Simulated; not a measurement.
How long does CCSD(T) take for CH4O2SeSi?

CH4O2SeSi (SMILES O=C([SeH])O[SiH3]) has 9 atoms, and is taken here as neutral and with spin multiplicity 1. A run at the CCSD(T)/def2-TZVPP level (239 basis functions) finished in 5.8 min, on 4 threads of an Arm Neoverse N1.

Neighbour distances include: C–Se 1.92 Å, Si–O 1.70 Å, C–O 1.20 to 1.33 Å, Se–H 1.47 Å. Single points, run with an electronic-structure code. Each one ran with 4 threads of an Arm Neoverse N1.

Method     Basis                       Energy (hartree)  Correlation energy (hartree)  HOMO–LUMO gap (eV)  Dipole (D)  Wall time  Notes
PBE-D4     def2-TZVPP (239 functions)  −2881.43058       –                             5.00                2.05        4.1 s      also forces
r²SCAN-D4  def2-TZVPP (239 functions)  −2882.01021       –                             5.53                2.15        9.0 s      also forces
B3LYP-D4   def2-TZVPP (239 functions)  −2882.21065       –                             6.65                2.12        8.5 s      also forces
PBE0-D4    def2-TZVPP (239 functions)  −2881.53061       –                             7.14                –           5.5 s
ωB97X-V    def2-TZVPP (239 functions)  −2881.80895       –                             11.58               –           14 s
B2PLYP     def2-TZVPP (239 functions)  −2881.51185       –                             –                   –           10 s       17 frozen orbitals
MP2        def2-QZVPP (450 functions)  −2880.27682       −1.37403                      –                   –           38 s       17 frozen orbitals
CCSD(T)    def2-TZVPP (239 functions)  −2879.91863       −1.08116                      –                   –           5.8 min    17 frozen orbitals

At the same numerical settings on the same kind of machine, r²SCAN-D4/def2-TZVPP took about 2.2 times as long as PBE-D4/def2-TZVPP, and B3LYP-D4/def2-TZVPP about 2.1 times. No ratio to PBE-D4/def2-TZVPP is drawn for the other higher levels, since the runs differ in settings.

The CCSD(T)/def2-TZVPP run was launched with:
    dft run in.yaml --threads 4 --pin off --events-out ev --progress --plain --max-ram 10444MiB

Each time is the wall time of a single run on a shared host, where other jobs can slow it. The program was a development build of December 2026, and later builds may differ in speed. Unless noted, its times include a search for a lower state from other starts. Results belong to these settings; their convergence is not shown here.
